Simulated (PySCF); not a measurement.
ErPH3 at 2 levels of theory: results, times and hardware

ErPH3 has 5 atoms, and is taken here with a charge of +3 and with spin multiplicity 1. A run at the B3LYP level (66 basis functions) needed 3.4 s in PySCF, on 2 threads of an Arm Neoverse V1, building on an earlier run. Every run below took under ten seconds.

Neighbour distances: Er–P 2.87 Å, P–H 1.43 Å. Single points with forces, computed with PySCF 2.14.0. Settings: Er lcecp-1-SVP with ECP57, P def2-SVP, H def2-SVP (66 functions); density fitting; 11 f electrons in the core, outside the multiplicity; started from an earlier run. Hardware for each run: 2 threads of an Arm Neoverse V1.

Method  Energy (hartree)  HOMO–LUMO gap (eV)  Wall time
M06-L   −379.95187        3.47                6.1 s
B3LYP   −379.96330        4.24                3.4 s

No cost ratio is given, because of a start from an earlier run.

The B3LYP run was launched with:
    OMP_NUM_THREADS=2 python run.py

Each time is the wall time of a single run on a shared host, where other jobs can slow it. The results hold for the settings shown, and need not be converged.
